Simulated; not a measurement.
# C18H15N5: results and run times by method

C18H15N5 has 38 atoms, and is taken here with a charge of +1 and with spin multiplicity 2. A run at the PBE0-D4/def2-TZVP level (803 basis functions) finished in 14 s, on one NVIDIA H100 GPU and 2 threads of an AMD EPYC 7R13 (Zen 3). Every run below took under a minute.

Neighbour distances: C–N 1.16 to 1.45 Å, C–C 1.39 to 1.48 Å, C–H 1.09 to 1.11 Å. Single points, computed with an electronic-structure code. Settings: def2-TZVP (803 functions); unrestricted; no search from other starts; density fitting. Each one ran with one NVIDIA H100 GPU and 2 threads of an AMD EPYC 7R13 (Zen 3).

| Method | Energy (hartree) | Wall time | Notes |
| --- | --- | --- | --- |
| PBE-D4 | −967.63180 | 12 s | started from an earlier run |
| PBE0-D4 | −967.66817 | 14 s |  |

No ratio is drawn from the two times, since the runs differ in settings.

The PBE0-D4 run was launched with `dft run in.yaml --threads 2 --pin off --events-out ev --progress --plain --max-ram 32768MiB --backend cuda --devices 0, --max-vram 18GiB`.

Times are wall-clock times, each measured once on a shared host, where other jobs can slow it. Other jobs may have used the GPU too. The times of the program are those of a development build of December 2026. Results belong to these settings; their convergence is not shown here.
